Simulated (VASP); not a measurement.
# The cost of calculations on Ag2F

The system is a periodic cell of composition Ag2F. A run at the r²SCAN level (3 atoms, 3×3×1 k mesh) needed 36 s in VASP, with 1 MPI rank on an Intel Xeon. Every run below took under a minute.

Starting cell: 3 atoms, space group P1, edges of 2.988, 3.121 and 5.569 Å, angles of 92°, 88.3° and 119.3°, 15.09 Å³ per atom. Relaxation of the atoms, run with VASP 6.6.1. Settings: plane waves to 520 eV with PAW (Ag, F); a 3×3×1 k mesh; no spin polarisation. PBE took 44 s with 1 MPI rank on an Intel Xeon. Result: no gap.

Another cell: 3 atoms, space group P-1, edges of 2.988, 3.121 and 5.569 Å, angles of 92°, 88.3° and 119.3°, 15.09 Å³ per atom. Single point with forces and stress, computed with VASP 6.6.1. Settings: plane waves to 660 eV with PAW (Ag, F); a 3×3×1 k mesh; no spin polarisation. r²SCAN took 36 s with 1 MPI rank on an Intel Xeon. Result: no gap, pressure 0.4 GPa, largest force 0.007 eV/Å.

The time of r²SCAN includes a first step with PBE, which took 7.3 s.

Each step of the r²SCAN run was launched with `mpirun -np 1 vasp_std > vasp.out`.

Times are wall-clock times, each measured once on a host shared with other jobs, which makes it rough. The 3×3×1 mesh is coarse, and a denser one would cost more. The results hold for the settings shown, and need not be converged.
